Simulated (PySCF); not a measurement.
GdH2 at 2 levels of theory: results, times and hardware

GdH2 has 3 atoms, and is taken here with a charge of +1 and with spin multiplicity 1. A run at the TPSSh level (43 basis functions) finished in 1.2 s in PySCF, on 2 threads of an Arm Neoverse V1, building on an earlier run. Every run below took under ten seconds.

Neighbour distances: Gd–H 1.93 Å. Single points with forces, computed with PySCF 2.14.0. Settings: Gd lcecp-1-SVP with ECP53, H def2-SVP (43 functions); density fitting; 7 f electrons in the core, outside the multiplicity; started from an earlier run. Each run used 2 threads of an Arm Neoverse V1.

Method  Energy (hartree)  HOMO–LUMO gap (eV)  Wall time
PBE     −36.77881         2.90                0.90 s
TPSSh   −36.78267         4.07                1.2 s

No cost ratio is given, because of a start from an earlier run.

The TPSSh run was launched with:
    OMP_NUM_THREADS=2 python run.py

Times are wall-clock times, each measured once on a host shared with other jobs, which makes it rough. Results belong to these settings; their convergence is not shown here.
